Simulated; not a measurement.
# Timings for Al36C3N36H6O: PBE, HSE06 and more

The system is a slab of composition Al36C3N36H6O. A run at the HSE06-D3(BJ) level (82 atoms, 1×1×1 k mesh) took 6.3 s, on one NVIDIA H100 GPU and 4 threads of an AMD EPYC 7R13 (Zen 3). Every run below took under ten seconds.

Cell: 82 atoms, edges of 9.336, 9.964 and 21.788 Å, angles of 90°. Single points, run with an electronic-structure code. Settings: a 1×1×1 k mesh; no spin polarisation. Hardware for each run: one NVIDIA H100 GPU and 4 threads of an AMD EPYC 7R13 (Zen 3).

| Method | Basis | Gap (eV) | Largest force (eV/Å) | Wall time | Notes |
| --- | --- | --- | --- | --- | --- |
| PBE | PAW, 420 eV | 1.41 | 2.539 | 2.1 s | also forces |
| revPBE-D3(BJ) | PAW, 420 eV | 1.43 | 2.627 | 1.7 s | also forces |
| r²SCAN | PAW, 500 eV | 1.74 | 2.932 | 3.4 s | also forces |
| HSE06-D3(BJ) | PAW, 420 eV | 2.41 | – | 6.3 s |  |

No ratio to PBE is drawn for r²SCAN or HSE06-D3(BJ), since the runs differ in settings. The gap is 1.00 eV wider with HSE06-D3(BJ) than with PBE. The forces show that the atoms are well away from equilibrium.

Times are wall-clock times, each measured once on a host shared with other jobs, which makes it rough. Other jobs may have used the GPU too. The times of the program are those of a development build of December 2026. Gaps lie between the cell's highest filled and lowest empty level on the k mesh. The results hold for the settings shown, and need not be converged.
